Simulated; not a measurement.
# What SVWN5 and PBE0 cost for CH6BClOSi

CH6BClOSi (SMILES CB(Cl)O[SiH3]) has 11 atoms, and is taken here as neutral and with spin multiplicity 1. A run at the PBE0/def2-SVP level (108 basis functions) needed 7.8 s, on 1 thread of an AMD EPYC 9R45 (Zen 5).

Neighbour distances include: B–Cl 1.79 Å, Si–O 1.66 Å, B–O 1.34 Å, B–C 1.56 Å. Single points with forces, run with an electronic-structure code. Hardware for each run: 1 thread of an AMD EPYC 9R45 (Zen 5).
- SVWN5 (cc-pVDZ, 108 functions): 5.7 s; energy −887.75001 hartree, HOMO–LUMO gap 6.20 eV, dipole 0.87 D
- HF (def2-SVP, 108 functions): 3.6 s; energy −889.15188 hartree, HOMO–LUMO gap 16.04 eV, dipole 0.83 D
- B3LYP (6-31G*, 95 functions): 7.2 s; energy −891.62334 hartree, HOMO–LUMO gap 8.36 eV, dipole 1.08 D
- PBE0 (def2-SVP, 108 functions): 7.8 s; energy −890.83890 hartree, HOMO–LUMO gap 8.75 eV, dipole 0.78 D

On like hardware and at like settings, PBE0/def2-SVP took about 2.2 times as long as HF/def2-SVP. No ratio to HF/def2-SVP is drawn for B3LYP/6-31G*, since the runs differ in settings.

The PBE0/def2-SVP run was launched with `dft run in.yaml --threads 1 --pin off --max-ram 2610MiB --events-out events.jsonl --progress --plain --runs-dir runs`.

Times are wall-clock times, each measured once on a host shared with other jobs, which makes it rough. The times of the program are those of a development build of December 2026. Unless noted, its times include a search for a lower state from other starts. The results hold for the settings shown, and need not be converged.
